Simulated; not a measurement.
TiGa64O96 at 3 levels of theory: results, times and hardware

The system is a supercell of composition TiGa64O96. A run at the HSE06 level (161 atoms, 1×1×1 k mesh) took 38 s, on one NVIDIA H100 GPU and 4 threads of an AMD EPYC 7R13 (Zen 3), building on an earlier run. Every run below took under a minute.

Cell: 161 atoms, edges of 12.456, 12.333 and 11.754 Å, angles of 90°, 103.7° and 90°, 10.90 Å³ per atom. Single points with forces, run with an electronic-structure code. Settings: a 1×1×1 k mesh; no spin polarisation. Hardware for each run: one NVIDIA H100 GPU and 4 threads of an AMD EPYC 7R13 (Zen 3).

Method  Basis                         Gap (eV)  Largest force (eV/Å)  Wall time  Notes
PBE     PAW (an earlier set), 420 eV  0.76      0.028                 2.8 s      started from an earlier run
r²SCAN  PAW (an earlier set), 500 eV  0.97      0.269                 3.7 s
HSE06   PAW (an earlier set), 420 eV  1.69      0.340                 38 s       started from an earlier run; also populations and analysis of states

No ratio to PBE is drawn for r²SCAN or HSE06, since the runs differ in settings. From PBE to HSE06 the gap goes from 0.76 to 1.69 eV. At one k point in this cell, the results of HSE06 may be off.

Each time is the wall time of a single run on a host shared with other jobs, which makes it rough. Other jobs may have used the GPU too. The program was a development build of December 2026, and later builds may differ in speed. Gaps lie between the cell's highest filled and lowest empty level on the k mesh. The results hold for the settings shown, and need not be converged.
